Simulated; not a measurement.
# Timings for C3H4N: PBE, CCSD(T) and more

C3H4N has 8 atoms, and is taken here with a charge of −1 and with spin multiplicity 1. A run at the CCSD(T)/def2-TZVPPD level (216 basis functions) needed 93 s, on 2 threads of an Arm Neoverse V1. Every run below took under five minutes.

Neighbour distances: C–N 1.18 to 1.38 Å, C–C 1.51 Å, C–H 1.09 to 1.12 Å. Single points, computed with an electronic-structure code. Settings: def2-TZVPPD (216 functions). Each one ran with 2 threads of an Arm Neoverse V1.

| Method | Energy (hartree) | Correlation energy (hartree) | HOMO–LUMO gap (eV) | Wall time | Notes |
| --- | --- | --- | --- | --- | --- |
| PBE-D4 | −171.26025 | – | – | 2.3 s |  |
| r²SCAN-D4 | −171.36976 | – | – | 4.7 s |  |
| B3LYP-D4 | −171.49085 | – | – | 3.5 s |  |
| PBE0-D4 | −171.26522 | – | 3.37 | 3.1 s |  |
| ωB97M-V | −171.40062 | – | – | 11 s |  |
| CCSD(T) | −171.10761 | −0.75747 | – | 93 s | 4 frozen orbitals |

At the same numerical settings on the same kind of machine, r²SCAN-D4 took about 2.0 times as long as PBE-D4, ωB97M-V about 4.6 times and CCSD(T) about 40 times. The highest filled level lies above zero in at least one run, where the extra charge is then held only by the finite basis.

The CCSD(T) run was launched with `dft run in.yaml --threads 2 --pin off --events-out ev --progress --plain --max-ram 4352MiB`.

Times are wall-clock times, each measured once on a shared host, where other jobs can slow it. The times of the program are those of a development build of December 2026. Unless noted, its times include a search for a lower state from other starts. Results belong to these settings; their convergence is not shown here.
